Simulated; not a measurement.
# SiH2BrCl at 2 levels of theory: results, times and hardware

SiH2BrCl has 5 atoms, and is taken here as neutral and with spin multiplicity 1. A run at the PBE0-D4/def2-SVP level (78 basis functions) needed 15 s, on 2 threads of an AMD EPYC 7R13 (Zen 3).

Neighbour distances at the start: Si–Cl 2.10 Å, Br–H 1.48 Å, Si–H 1.55 Å. No bond of normal length joins SiHCl and HBr, which come within 2.72 Å. Geometry optimisation, computed with an electronic-structure code. Settings: def2-SVP (78 functions). PBE took 9.0 s on 2 threads of an Intel Xeon Platinum 8488C (Sapphire Rapids). Result: energy −3323.85695 hartree, dipole 1.14 D.

Another geometry was used too. Neighbour distances: Si–Br 2.88 Å, Si–Cl 2.04 Å, Si–H 1.49 to 1.56 Å. The geometry need not be a minimum. Single point with forces, run with an electronic-structure code. Settings: def2-SVP (78 functions); no search from other starts. PBE0-D4 took 15 s on 2 threads of an AMD EPYC 7R13 (Zen 3). Result: energy −3323.91825 hartree.

The PBE0-D4 run was launched with `dft run in.yaml --threads 2 --pin off --events-out ev --progress --plain --max-ram 4352MiB`.

Times are wall-clock times, each measured once on a host shared with other jobs, which makes it rough. The times of the program are those of a development build of December 2026. Unless noted, its times include a search for a lower state from other starts. Results belong to these settings; their convergence is not shown here.
